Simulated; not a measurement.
# Timings for Rb4RhSbCl12: PBE, r²SCAN and more

The system is a crystal of composition Rb4RhSbCl12. A run at the r²SCAN level (18 atoms, 5×5×4 k mesh) needed 78 s, on 1 thread of an Intel Xeon 6975P-C (Granite Rapids). Every run below took under five minutes.

Cell: 18 atoms, space group P4/mmm, edges of 7.091, 7.091 and 10.204 Å, angles of 90°, 28.51 Å³ per atom. Single points with forces, stress, populations and field gradients, run with an electronic-structure code. Settings: a 5×5×4 k mesh; no spin polarisation. Each one ran with 1 thread of an Intel Xeon 6975P-C (Granite Rapids).
- LDA (plane waves to 420 eV with PAW): 41 s; gap 0.03 eV, pressure −2.2 GPa, largest force 0.469 eV/Å
- PBE (plane waves to 420 eV with PAW; also fields on a grid): 47 s; gap 0.08 eV, pressure 1.5 GPa, largest force 0.399 eV/Å
- r²SCAN (plane waves to 500 eV with PAW): 78 s; gap 0.25 eV, pressure 0.1 GPa, largest force 0.049 eV/Å

No ratio to PBE is drawn for r²SCAN, since the runs differ in settings.

The r²SCAN run was launched with `dft run input.yaml --threads 1 --pin off --max-ram 2560MiB --backend cpu --events-out ev --progress --plain --runs-dir out`.

Each time is the wall time of a single run on a host shared with other jobs, which makes it rough. The program was a development build of December 2026, and later builds may differ in speed. Gaps are read on the k mesh, which can miss the band edges. Results belong to these settings; their convergence is not shown here.
